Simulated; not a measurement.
# How long does CCSD(T) take for C5H8FNS?

C5H8FNS (SMILES CC(F)SC(C)C#N) has 16 atoms, and is taken here as neutral and with spin multiplicity 1. A run at the CCSD(T)/def2-SVP level (156 basis functions) needed 54 s, on 4 threads of an Arm Neoverse V1. Every run below took under a minute.

Neighbour distances include: C–S 1.82 to 1.85 Å, C–F 1.39 Å, C–N 1.16 Å, C–C 1.46 to 1.53 Å. Single points, computed with an electronic-structure code. Hardware for each run: 4 threads of an Arm Neoverse V1.

| Method | Basis | Energy (hartree) | Correlation energy (hartree) | Wall time | Notes |
| --- | --- | --- | --- | --- | --- |
| MP2 | def2-TZVPP (371 functions) | −747.00145 | −1.45216 | 13 s | 12 frozen orbitals |
| CCSD(T) | def2-SVP (156 functions) | −746.27286 | −1.26764 | 54 s | 12 frozen orbitals |

No ratio is drawn from the two times, since the runs differ in settings.

Another geometry was used too. Neighbour distances include: C–S 1.83 to 1.85 Å, C–F 1.37 Å, C–N 1.14 Å, C–C 1.44 to 1.52 Å. Single point, run with an electronic-structure code. Settings: def2-SVP (156 functions); no search from other starts. r²SCAN-D4 took 2.1 s on 4 threads of an Arm Neoverse V1. Result: energy −747.50671 hartree.

The CCSD(T)/def2-SVP run was launched with `dft run input.yaml --threads 4 --pin off --max-ram 7830MiB --events-out events.jsonl --progress --plain --runs-dir runs`.

Each time is the wall time of a single run on a shared host, where other jobs can slow it. The program was a development build of December 2026, and later builds may differ in speed. Unless noted, its times include a search for a lower state from other starts. The results hold for the settings shown, and need not be converged.
